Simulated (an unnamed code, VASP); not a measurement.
# CaVC2O6 at 2 levels of theory: results, times and hardware

The system is a crystal of composition CaVC2O6. A run at the r²SCAN level (10 atoms, 6×6×6 k mesh) took 2.2 min in the unnamed code, on 1 thread of an Arm Neoverse V1, building on an earlier run.

Starting cell: 10 atoms, space group R-3, edges of 4.843, 4.843 and 6.056 Å, angles of 66.4°, 113.6° and 120°, 10.91 Å³ per atom. Relaxation of cell and atoms, computed with VASP 6.6.1. Settings: plane waves to 600 eV with PAW (C, Ca_sv, O, V_sv); a 5×5×5 k mesh; no spin polarisation; PBEsol. Result: relaxed volume 10.36 Å³/atom, no gap.

Another cell: 10 atoms, space group R-3, edges of 4.749, 4.749 and 5.939 Å, angles of 66.4°, 113.6° and 120°, 10.29 Å³ per atom. Single point with forces, stress, DOS, Bader charges, populations and fields on a grid, run with the unnamed code. Settings: plane waves to 500 eV with PAW; a 6×6×6 k mesh; no spin polarisation; started from an earlier run. r²SCAN took 2.2 min on 1 thread of an Arm Neoverse V1. Result: no gap, pressure 8.6 GPa, largest force 1.459 eV/Å.

The forces show that the atoms are well away from equilibrium.

The r²SCAN run was launched with `dft run input.yaml --threads 1 --pin off --max-ram 2560MiB --backend cpu --events-out ev --progress --plain --runs-dir out`.

Each time is the wall time of a single run on a host shared with other jobs, which makes it rough. The times of the unnamed code are those of a development build of December 2026. Results belong to these settings; their convergence is not shown here.
